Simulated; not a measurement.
# Timings for C6H9NO: PBE, PBE0 and more

C6H9NO (SMILES NC1=CC(=O)CCC1) has 17 atoms, and is taken here as neutral and with spin multiplicity 1. A geometry optimisation at the PBE0-D4/def2-TZVP level (302 basis functions) needed 3.0 min, on 4 threads of an Intel Xeon at 2.5 GHz (Skylake/Cascade Lake). Every run below took under five minutes.

Neighbour distances at the start include: C–O 1.23 Å, C–N 1.37 Å, C–C 1.38 to 1.54 Å, N–H 1.02 Å. Geometry optimisations, run with an electronic-structure code.

| Method | Basis | Energy (hartree) | Dipole (D) | Wall time | Hardware |
| --- | --- | --- | --- | --- | --- |
| PBE-D4 | def2-SVP (157 functions) | −363.33939 | 6.06 | 20 s | 4 threads, Intel Xeon 6975P-C (Granite Rapids) |
| HF | 6-31G* (138 functions) | −361.76151 | 5.83 | 17 s | 4 threads, Intel Xeon 6975P-C (Granite Rapids) |
| PBE0-D4 | def2-TZVP (302 functions) | −363.76547 | 6.22 | 3.0 min | 4 threads, Intel Xeon at 2.5 GHz (Skylake/Cascade Lake) |

No ratio to PBE-D4/def2-SVP is drawn for PBE0-D4/def2-TZVP, since the runs differ in hardware and settings.

The PBE0-D4/def2-TZVP run was launched with `dft run input.yaml --threads 4 --pin off --max-ram 10240MiB --backend cpu --events-out ev --progress --plain --runs-dir out`.

Each time is the wall time of a single run on a host shared with other jobs, which makes it rough. The program was a development build of December 2026, and later builds may differ in speed. Unless noted, its times include a search for a lower state from other starts. The results hold for the settings shown, and need not be converged.
